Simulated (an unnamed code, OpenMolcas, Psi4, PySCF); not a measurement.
How long does MP3 take for BH2Cl?

BH2Cl (SMILES [BH2-]Cl) has 4 atoms, and is taken here with a charge of −1 and with spin multiplicity 4, which need not be its ground state. A run at the MP3/cc-pVTZ level (92 basis functions) took 17 s in Psi4, on 1 thread of an Intel Xeon Platinum 8488C (Sapphire Rapids).

Neighbour distances: B–Cl 1.92 Å, B–H 1.21 Å. Single points, run with the unnamed code. Settings: STO-3G (16 functions); unrestricted. Each run used 1 thread of an Arm Neoverse V1.

Method   Energy (hartree)  Correlation energy (hartree)  Notes
BLYP     −480.32588        –
PBE      −480.15147        –
r²SCAN   −480.38303        –
HF       −479.54454        –
B3LYP    −480.39941        –
HSE06    −480.21518        –
ωB97M-V  −480.40751        –
B2PLYP   −480.15465        –                             6 frozen orbitals
MP2      −479.56955        −0.02501                      6 frozen orbitals
RPA@PBE  −479.64460        −0.10874                      6 frozen orbitals
full CI  −479.58687        –                             6 frozen orbitals

No ratio to PBE is drawn for the higher levels, because of searches for a lower state.

The geometry is the same as above. Single points, computed with PySCF 2.14.0. Settings: STO-6G (16 functions); unrestricted. Each one ran with 1 thread of an Arm Neoverse V2.

Method   Energy (hartree)  Correlation energy (hartree)  Notes
PBE      −483.84843        –
r²SCAN   −484.08205        –
B3LYP    −484.09654        –
B2PLYP   −483.84243        –                             6 frozen orbitals
MP2      −483.24037        −0.02508                      6 frozen orbitals
CISD     −483.25617        −0.04088                      6 frozen orbitals
CCSD(T)  −483.25747        −0.04217                      6 frozen orbitals
CCSDT    −483.25780        −0.04251                      6 frozen orbitals

The highest filled level lies above zero in at least one run, where the extra charge is then held only by the finite basis. CCSDT lies 0.33 millihartree below CCSD(T).

The geometry is the same as above. Single points, computed with Psi4 1.11. Settings: unrestricted.

Method      Basis                              Energy (hartree)  Correlation energy (hartree)  Wall time  Hardware                                               Notes
TPSSh       heavy-aug-cc-pVTZ (124 functions)  −488.26733        –                             34 s       1 thread, Intel Xeon 6975P-C (Granite Rapids)          ZORA; density fitting
DSD-PBEP86  cc-pVTZ (92 functions)             −485.63506        –                             34 s       1 thread, Intel Xeon Platinum 8488C (Sapphire Rapids)  6 frozen orbitals; density fitting for correlation
MP3         cc-pVTZ (92 functions)             −485.42171        −0.33042                      17 s       1 thread, Intel Xeon Platinum 8488C (Sapphire Rapids)  6 frozen orbitals

No ratio to TPSSh/heavy-aug-cc-pVTZ is drawn for DSD-PBEP86/cc-pVTZ or MP3/cc-pVTZ, since the runs differ in hardware and settings. The highest filled level lies above zero in at least one run, where the extra charge is then held only by the finite basis. A busy host probably lengthened the run of DSD-PBEP86/cc-pVTZ.

The geometry is the same as above. Single points, run with OpenMolcas 26.06. Settings: STO-3G (16 functions); unrestricted. Each run used 1 thread of an Arm Neoverse V1.

Method  Energy (hartree)
PBE     −480.15147
r²SCAN  −480.38307
HF      −479.54454
PBE0    −480.22503

The highest filled level lies above zero in at least one run, where the extra charge is then held only by the finite basis.

The MP3/cc-pVTZ run was launched with:
    psi4 -n 1 input.inp input.out

Each time is the wall time of a single run on a shared host, where other jobs can slow it. Results belong to these settings; their convergence is not shown here.
